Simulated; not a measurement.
# NaSi2OCl2: results and run times by method

NaSi2OCl2 has 6 atoms, and is taken here as neutral and with spin multiplicity 2. A run at the MP2/def2-TZVPP level (231 basis functions) finished in 14 s, on 2 threads of an Arm Neoverse V1. Every run below took under a minute.

Neighbour distances include: Si–Cl 2.14 to 2.33 Å, Na–Cl 2.59 Å, Si–Si 2.56 Å, Na–Si 3.20 to 3.34 Å. Single points, run with an electronic-structure code. Settings: unrestricted. Hardware for each run: 2 threads of an Arm Neoverse V1.
- PBE0 (def2-TZVPD, 253 functions; also forces): 40 s; energy −1736.41799 hartree, dipole 7.90 D
- MP2 (def2-TZVPP, 231 functions; 22 frozen orbitals): 14 s; energy −1734.79311 hartree, correlation energy −0.97950 hartree
- CCSD(T) (def2-SVP, 101 functions; 22 frozen orbitals): 32 s; energy −1733.81321 hartree, correlation energy −0.67246 hartree

No ratio to PBE0/def2-TZVPD is drawn for MP2/def2-TZVPP or CCSD(T)/def2-SVP, since the runs differ in settings.

Another geometry was used too. Neighbour distances include: Si–Cl 2.08 to 2.23 Å, Na–Cl 2.45 Å, Si–Si 2.43 Å, Na–Si 2.79 to 2.93 Å. Single point, run with an electronic-structure code. Settings: def2-SVP (101 functions); unrestricted; no search from other starts. r²SCAN-D4 took 5.7 s on 2 threads of an Arm Neoverse V1. Result: energy −1736.28842 hartree.

The MP2/def2-TZVPP run was launched with `dft run input.yaml --threads 2 --pin off --max-ram 4350MiB --events-out events.jsonl --progress --plain --runs-dir runs`.

Each time is the wall time of a single run on a shared host, where other jobs can slow it. The program was a development build of December 2026, and later builds may differ in speed. Unless noted, its times include a search for a lower state from other starts. Results belong to these settings; their convergence is not shown here.
